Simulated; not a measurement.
The cost of calculations on Ni16Al7O12

The system is an interface cell of composition Ni16Al7O12. A relaxation of the atoms at the r²SCAN+rVV10 level (35 atoms, 6×6×1 k mesh) took 31 min, on 8 threads of an Intel Xeon Platinum 8488C (Sapphire Rapids).

Starting cell: 35 atoms, edges of 4.754, 4.754 and 27.358 Å, angles of 90°, 90° and 120°. Relaxation of the atoms, run with an electronic-structure code. Further output: populations. Settings: plane waves to 500 eV with PAW (an earlier set); a 6×6×1 k mesh; spin-polarised. r²SCAN+rVV10 took 31 min on 8 threads of an Intel Xeon Platinum 8488C (Sapphire Rapids). Result: no gap, net moment 12.60 μB.

Another structure of this composition, at the start: 35 atoms, edges of 4.811, 4.811 and 27.536 Å, angles of 90°, 90° and 120°. Relaxation of the atoms, run with an electronic-structure code. Further output: populations. Settings: plane waves to 420 eV with PAW (an earlier set); a 6×6×1 k mesh; spin-polarised. PBE took 3.7 min on one NVIDIA H100 GPU and 4 threads of an AMD EPYC 7R13 (Zen 3). Result: no gap, net moment 11.87 μB.

The r²SCAN+rVV10 run was launched with:
    dft run input.yaml --threads 8 --pin off --max-ram 24576MiB --backend cpu --events-out ev --progress --plain --runs-dir out

Times are wall-clock times, each measured once on a shared host, where other jobs can slow it. Other jobs may have used the GPU too. The times of the program are those of a development build of December 2026. With spin, its times can include a search for a lower state. Some runs may not have reached the lowest state. Results belong to these settings; their convergence is not shown here.
